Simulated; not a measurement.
# Zn16Ge5Si11P32 at 2 levels of theory: results, times and hardware

The system is a periodic cell of composition Zn16Ge5Si11P32. A run at the HSE06 level (64 atoms, 1×1×1 k mesh) took 4.6 min, on 7 threads of an Arm Neoverse V2. Every run below took under five minutes.

Starting cell: 64 atoms, space group P1, edges of 10.749, 10.749 and 10.527 Å, angles of 90°, 19.00 Å³ per atom. Relaxation of the atoms and part of the cell, run with an electronic-structure code. Further output: populations. Settings: plane waves to 420 eV with PAW; a 1×1×1 shifted k mesh; no spin polarisation; symmetry off. PBEsol took 78 s on 7 threads of an Arm Neoverse V2. Result: relaxed volume 19.01 Å³/atom, gap 1.70 eV.

Another cell: 64 atoms, space group P1, edges of 10.751, 10.751 and 10.525 Å, angles of 90°, 19.01 Å³ per atom. Single point with forces, populations and analysis of states, computed with an electronic-structure code. Settings: plane waves to 420 eV with PAW; a 1×1×1 k mesh; no spin polarisation. HSE06 took 4.6 min on 7 threads of an Arm Neoverse V2. Result: gap 1.97 eV, largest force 0.536 eV/Å.

The forces show that the atoms are well away from equilibrium.

Times are wall-clock times, each measured once on a shared host, where other jobs can slow it. The program was a development build of December 2026, and later builds may differ in speed. Gaps are read on the k mesh, which can miss the band edges. The results hold for the settings shown, and need not be converged.
